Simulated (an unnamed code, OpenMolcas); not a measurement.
# AlH2S at 11 levels of theory: results, times and hardware

AlH2S (SMILES [AlH][SH]) has 4 atoms, and is taken here as neutral and with spin multiplicity 2.

Neighbour distances: Al–S 2.22 Å, S–H 1.33 Å, Al–H 1.57 Å. Single points, computed with OpenMolcas 26.06. Settings: STO-3G (20 functions). Each one ran with 1 thread of an Arm Neoverse V1.

| Method | Energy (hartree) | Dipole (D) | Wall time | Notes |
| --- | --- | --- | --- | --- |
| PBE | −634.07334 | 1.90 | 5.4 s | unrestricted |
| SVWN5 | −631.90595 | 1.82 | 4.5 s | unrestricted |
| r²SCAN | −634.36914 | 2.14 | 7.2 s | unrestricted |
| HF | −633.30120 | 2.78 | 1.8 s | unrestricted |
| B3LYP | −634.42214 | 2.08 | 6.0 s | unrestricted |
| M06-2X | −634.43925 | 2.43 | 7.2 s | unrestricted |
| PBE0 | −634.17104 | 2.19 | 5.4 s | unrestricted |
| CCSD(T) | −633.36117 | – | 2.6 s | 10 frozen orbitals; restricted open-shell |

With matching settings and hardware, r²SCAN took about 1.3 times as long as PBE, and PBE0 about as long. No ratio to PBE is drawn for CCSD(T), since the runs differ in settings.

Another geometry was used too. Neighbour distances: Al–S 2.20 Å, S–H 1.35 Å, Al–H 1.60 Å. Single points, computed with the unnamed code. Settings: def2-TZVPP (112 functions); unrestricted. Hardware for each run: 2 threads of an Arm Neoverse V2.

| Method | Energy (hartree) | Correlation energy (hartree) | Notes |
| --- | --- | --- | --- |
| PBE-D4 | −641.52496 | – |  |
| r²SCAN-D4 | −641.78003 | – |  |
| B3LYP-D4 | −641.88037 | – |  |
| CCSD(T) | −640.91905 | −0.27900 | 10 frozen orbitals |

No ratio to PBE-D4 is drawn for r²SCAN-D4, B3LYP-D4 or CCSD(T), because of different settings or searches for a lower state.

The CCSD(T)/def2-TZVPP run was launched with `dft run in.yaml --threads 2 --pin off --events-out ev --progress --plain --max-ram 4352MiB`.

Each time is the wall time of a single run on a host shared with other jobs, which makes it rough. The results hold for the settings shown, and need not be converged.
